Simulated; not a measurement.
# The cost of calculations on AcBr2

The system is a crystal of composition AcBr2. A run at the r²SCAN level (3 atoms, 12×12×12 k mesh) finished in 48 s, on 2 threads of an Arm Neoverse V2.

Cell: 3 atoms, space group I4/mmm, edges of 7.816 Å, angles of 151.4°, 151.4° and 40.9°, 36.43 Å³ per atom. Single points with forces, stress and populations, run with an electronic-structure code. Settings: plane waves to 600 eV with PAW; a 12×12×12 k mesh; no spin polarisation. Hardware for each run: 2 threads of an Arm Neoverse V2.
- LDA: 23 s; no gap, pressure −3.2 GPa, largest force 0.361 eV/Å
- PBEsol: 23 s; no gap, pressure −2.0 GPa, largest force 0.246 eV/Å
- r²SCAN (also fields on a grid): 48 s; no gap, pressure −0.2 GPa, largest force 0.041 eV/Å

No ratio to LDA is drawn for r²SCAN, since the runs differ in settings.

The r²SCAN run was launched with `dft run input.yaml --threads 2 --pin off --max-ram 3072MiB --backend cpu --events-out ev --progress --plain --runs-dir out`.

Times are wall-clock times, each measured once on a shared host, where other jobs can slow it. The times of the program are those of a development build of December 2026. The results hold for the settings shown, and need not be converged.
